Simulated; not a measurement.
# What PBE and CCSDT(Q) cost for GePH3

GePH3 has 5 atoms, and is taken here with a charge of +1 and with spin multiplicity 4, which need not be its ground state. A run at the CCSDT(Q)/cc-pVDZ level (60 basis functions) needed 57 s, on 1 thread of an AMD EPYC. Every run below took under a minute.

Neighbour distances: Ge–P 2.30 Å, Ge–H 1.55 Å, P–H 1.42 Å. Single points, run with an electronic-structure code. Each one ran with 1 thread of an AMD EPYC.

| Method | Basis | Energy (hartree) | Correlation energy (hartree) | Wall time | Notes |
| --- | --- | --- | --- | --- | --- |
| PBE | cc-pVDZ (60 functions) | −2419.20381 | – | 3.6 s | unrestricted |
| r²SCAN | cc-pVDZ (60 functions) | −2419.64697 | – | 7.5 s | unrestricted |
| HF | cc-pVDZ (60 functions) | −2417.44019 | – | 2.0 s | unrestricted |
| B3LYP | cc-pVDZ (60 functions) | −2419.74612 | – | 4.3 s | unrestricted |
| PBE0 | cc-pVDZ (60 functions) | −2419.29149 | – | 4.0 s | unrestricted |
| ωB97M-V | cc-pVDZ (60 functions) | −2419.53082 | – | 13 s | unrestricted |
| PBE-QIDH | cc-pVDZ (60 functions) | −2418.80459 | – | 3.7 s | 19 frozen orbitals; unrestricted |
| MP2 | def2-SVP (65 functions) | −2417.25569 | −0.15595 | 11 s | 19 frozen orbitals; unrestricted |
| RPA@PBE | cc-pVDZ (60 functions) | −2417.74442 | −0.33933 | 4.6 s | 19 frozen orbitals; unrestricted |
| CCSD(T) | cc-pVDZ (60 functions) | −2417.63953 | −0.19934 | 7.5 s | 19 frozen orbitals; unrestricted |
| CCSDT | 6-31G (48 functions) | −2417.16664 | −0.10747 | 49 s | 19 frozen orbitals; restricted open-shell; also forces |
| CCSDT(Q) | cc-pVDZ (60 functions) | −2417.64110 | −0.20091 | 57 s | 19 frozen orbitals; unrestricted |

No ratio to PBE/cc-pVDZ is drawn for the higher levels, because of different settings or searches for a lower state. CCSDT(Q)/cc-pVDZ lies 1.57 millihartree below CCSD(T)/cc-pVDZ.

The CCSDT(Q)/cc-pVDZ run was launched with `dft run in.yaml --threads 1 --pin off --events-out ev --progress --plain --max-ram 2393MiB`.

Times are wall-clock times, each measured once on a host shared with other jobs, which makes it rough. The times of the program are those of a development build of December 2026. Unless noted, its times include a search for a lower state from other starts. Results belong to these settings; their convergence is not shown here.
